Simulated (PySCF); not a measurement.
# Timings for CSe2: PBE, CCSD(T) and more

CSe2 has 3 atoms, and is taken here with a charge of −1 and with spin multiplicity 2. A run at the CCSD(T)/aug-cc-pVDZ level (95 basis functions) took 6.2 min in PySCF, on 1 thread of an Arm Neoverse V1.

Neighbour distances: C–Se 1.68 Å. Single points, computed with PySCF 2.14.0. Settings: unrestricted. Each run used 1 thread of an Arm Neoverse V1.

| Method | Basis | Energy (hartree) | Correlation energy (hartree) | Wall time | Notes |
| --- | --- | --- | --- | --- | --- |
| PBE | aug-cc-pVDZ (95 functions) | −4840.40237 | – | 27 s |  |
| revPBE | aug-cc-pVDZ (95 functions) | −4840.76242 | – | 28 s |  |
| M06-L | aug-cc-pVDZ (95 functions) | −4840.99004 | – | 62 s |  |
| r²SCAN | aug-cc-pVDZ (95 functions) | −4841.12131 | – | 58 s |  |
| HF | 3-21G (53 functions) | −4814.58313 | – | 1.1 s |  |
| B3LYP | aug-cc-pVDZ (95 functions) | −4841.23379 | – | 32 s |  |
| BHLYP | aug-cc-pVDZ (95 functions) | −4841.10864 | – | 29 s |  |
| PBE0 | aug-cc-pVDZ (95 functions) | −4840.54983 | – | 29 s |  |
| B2PLYP | aug-cc-pVDZ (95 functions) | −4840.28966 | – | 33 s | 19 frozen orbitals |
| CCSD(T) | aug-cc-pVDZ (95 functions) | −4837.92576 | −0.44031 | 6.2 min | 19 frozen orbitals |

At the same numerical settings on the same kind of machine, PBE0/aug-cc-pVDZ took about 1.1 times as long as PBE/aug-cc-pVDZ, B2PLYP/aug-cc-pVDZ about 1.2 times and CCSD(T)/aug-cc-pVDZ about 14 times. The highest filled level lies above zero in at least one run, where the extra charge is then held only by the finite basis.

The CCSD(T)/aug-cc-pVDZ run was launched with `OMP_NUM_THREADS=1 python run.py`.

Each time is the wall time of a single run on a host shared with other jobs, which makes it rough. The results hold for the settings shown, and need not be converged.
